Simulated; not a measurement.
# The cost of calculations on Sn3Ge

Sn3Ge has 4 atoms, and is taken here as neutral and with spin multiplicity 5, which need not be its ground state. A run at the CCSD(T)/def2-SVP level (110 basis functions) took 16 s, on 4 threads of an AMD EPYC 9R45 (Zen 5), building on an earlier run.

Neighbour distances: Sn–Sn 2.91 Å, Sn–Ge 2.67 Å. Single points, computed with an electronic-structure code. Settings: unrestricted; no search from other starts. Each run used 4 threads of an AMD EPYC 9R45 (Zen 5).

| Method | Basis | Energy (hartree) | Correlation energy (hartree) | Wall time | Notes |
| --- | --- | --- | --- | --- | --- |
| LDA | def2-TZVP (198 functions) | −2715.79460 | – | 1.3 s | core potential; started from an earlier run |
| PBE-D4 | def2-TZVP (198 functions) | −2719.64023 | – | 2.4 s | core potential; started from an earlier run |
| r²SCAN-D4 | def2-TZVP (198 functions) | −2720.17301 | – | 4.8 s | core potential; started from an earlier run |
| HF | STO-3G (99 functions) | −19941.56558 | – | 6.5 s |  |
| PBE0-D4 | def2-TZVP (198 functions) | −2719.70166 | – | 5.5 s | core potential; started from an earlier run |
| r²SCAN0-D4 | def2-TZVP (198 functions) | −2720.06506 | – | 8.0 s | core potential; started from an earlier run |
| MP2 | def2-TZVP (198 functions) | −2716.57137 | −1.12286 | 6.5 s | 21 frozen orbitals; core potential; started from an earlier run |
| CCSD(T) | def2-SVP (110 functions) | −2715.68217 | −0.51491 | 16 s | 21 frozen orbitals; core potential; started from an earlier run |

No ratio to PBE-D4/def2-TZVP is drawn for the higher levels, because of different settings or a start from an earlier run. ⟨S²⟩ of the unrestricted determinant reaches 6.68, against 6.00 for a pure spin state.

The CCSD(T)/def2-SVP run was launched with `dft run in.yaml --threads 4 --pin off --events-out ev --progress --plain --max-ram 4787MiB`.

Times are wall-clock times, each measured once on a host shared with other jobs, which makes it rough. The program was a development build of December 2026, and later builds may differ in speed. The results hold for the settings shown, and need not be converged.
